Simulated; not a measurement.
# What ωB97X-V and PBE0 cost for C3HO2

C3HO2 has 6 atoms, and is taken here as neutral and with spin multiplicity 2. A geometry optimisation at the PBE0-D4/def2-SVP level (75 basis functions) needed 32 s, on 2 threads of an Arm Neoverse N1. Every run below took under five minutes.

Neighbour distances at the start: C–O 1.17 to 1.35 Å, C–C 1.16 Å, C–H 1.11 Å. Geometry optimisation, run with an electronic-structure code. Settings: def2-SVP (75 functions); unrestricted. PBE0-D4 took 32 s on 2 threads of an Arm Neoverse N1. Result: energy −264.70791 hartree, dipole 1.17 D.

Neighbour distances at the start: C–O 1.19 to 1.37 Å, C–C 1.22 Å, C–H 1.08 Å. Geometry optimisation, run with an electronic-structure code. Settings: def2-SVP (75 functions); unrestricted. ωB97X-V took 1.7 min on 1 thread of an Intel Xeon Platinum 8375C (Ice Lake). Result: energy −264.91262 hartree, dipole 1.15 D.

The PBE0-D4 run was launched with `dft run input.yaml --threads 2 --pin off --max-ram 3072MiB --backend cpu --events-out ev --progress --plain --runs-dir out`.

Each time is the wall time of a single run on a shared host, where other jobs can slow it. The program was a development build of December 2026, and later builds may differ in speed. Unless noted, its times include a search for a lower state from other starts. Results belong to these settings; their convergence is not shown here.
